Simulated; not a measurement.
# The cost of calculations on GaGeSiH6F

GaGeSiH6F (SMILES [F][GaH][SiH2][GeH3]) has 10 atoms, and is taken here as neutral and with spin multiplicity 1. A run at the CCSD(T)/def2-TZVPP level (253 basis functions) finished in 4.8 min, on 4 threads of an Arm Neoverse V2. Every run below took under five minutes.

Neighbour distances include: Ge–Si 2.38 Å, Ga–Si 2.40 Å, Ga–F 1.77 Å, Ge–H 1.54 Å. Single points, run with an electronic-structure code. Each one ran with 4 threads of an Arm Neoverse V2.

| Method | Basis | Energy (hartree) | Correlation energy (hartree) | HOMO–LUMO gap (eV) | Dipole (D) | Wall time | Notes |
| --- | --- | --- | --- | --- | --- | --- | --- |
| LDA | def2-TZVPP (253 functions) | −4386.85968 | – | 3.82 | – | 1.4 s |  |
| revPBE-D4 | def2-TZVPP (253 functions) | −4394.51813 | – | 4.02 | – | 2.3 s |  |
| B97M-V | def2-TZVPP (253 functions) | −4394.03237 | – | 4.32 | – | 11 s |  |
| r²SCAN-D4 | def2-TZVPP (253 functions) | −4394.80815 | – | 4.40 | 2.21 | 6.0 s | also forces |
| HSE06-D4 | def2-TZVPP (253 functions) | −4394.15261 | – | 5.05 | – | 4.8 s |  |
| LC-ωPBE | def2-TZVPP (253 functions) | −4394.23054 | – | 10.35 | – | 3.2 s |  |
| PBE0-D4 | def2-TZVPP (253 functions) | −4394.16442 | – | 5.80 | – | 4.4 s |  |
| B2PLYP | def2-TZVPP (253 functions) | −4393.97973 | – | – | – | 7.5 s | 24 frozen orbitals |
| MP2 | def2-QZVPP (485 functions) | −4392.08495 | −1.41265 | – | – | 27 s | 24 frozen orbitals |
| RPA@PBE | def2-TZVPP (253 functions) | −4391.90239 | −1.41853 | – | – | 5.5 s | 24 frozen orbitals |
| CCSD(T) | def2-TZVPP (253 functions) | −4391.50845 | −0.93262 | – | – | 4.8 min | 24 frozen orbitals |

On like hardware and at like settings, B2PLYP/def2-TZVPP took about 5.6 times as long as LDA/def2-TZVPP, RPA@PBE/def2-TZVPP about 4.1 times and CCSD(T)/def2-TZVPP about 210 times. No ratio to LDA/def2-TZVPP is drawn for r²SCAN-D4/def2-TZVPP or MP2/def2-QZVPP, since the runs differ in settings.

The CCSD(T)/def2-TZVPP run was launched with `dft run in.yaml --threads 4 --pin off --events-out ev --progress --plain --max-ram 10444MiB`.

Times are wall-clock times, each measured once on a shared host, where other jobs can slow it. The times of the program are those of a development build of December 2026. Unless noted, its times include a search for a lower state from other starts. The results hold for the settings shown, and need not be converged.
